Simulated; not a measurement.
# Timings for C2H2FGaS: r²SCAN and PBE0

C2H2FGaS (SMILES C#[C][Ga]([F])[SH]) has 7 atoms, and is taken here as neutral and with spin multiplicity 3, which need not be its ground state. A run at the PBE0/def2-TZVPD level (232 basis functions) finished in 2.1 min, on 1 thread of an Intel Xeon Platinum 8259CL (Cascade Lake). Every run below took under five minutes.

Neighbour distances include: Ga–S 2.20 Å, Ga–F 1.76 Å, Ga–C 1.89 Å, C–C 1.21 Å. Single point, run with an electronic-structure code. Settings: def2-TZVPD (232 functions); unrestricted. PBE0 took 2.1 min on 1 thread of an Intel Xeon Platinum 8259CL (Cascade Lake). Result: energy −2499.65839 hartree.

Another geometry was used too. Neighbour distances include: Ga–S 2.22 Å, Ga–F 1.76 Å, Ga–C 1.96 Å, C–C 1.21 Å. Single point, run with an electronic-structure code. Settings: def2-SVP (102 functions); unrestricted; no search from other starts. r²SCAN-D4 took 8.4 s on 1 thread of an Intel Xeon Platinum 8259CL (Cascade Lake). Result: energy −2499.52008 hartree.

The PBE0/def2-TZVPD run was launched with `dft run input.yaml --threads 1 --pin off --max-ram 2610MiB --events-out events.jsonl --progress --plain --runs-dir runs`.

Times are wall-clock times, each measured once on a host shared with other jobs, which makes it rough. The times of the program are those of a development build of December 2026. Unless noted, its times include a search for a lower state from other starts. The results hold for the settings shown, and need not be converged.
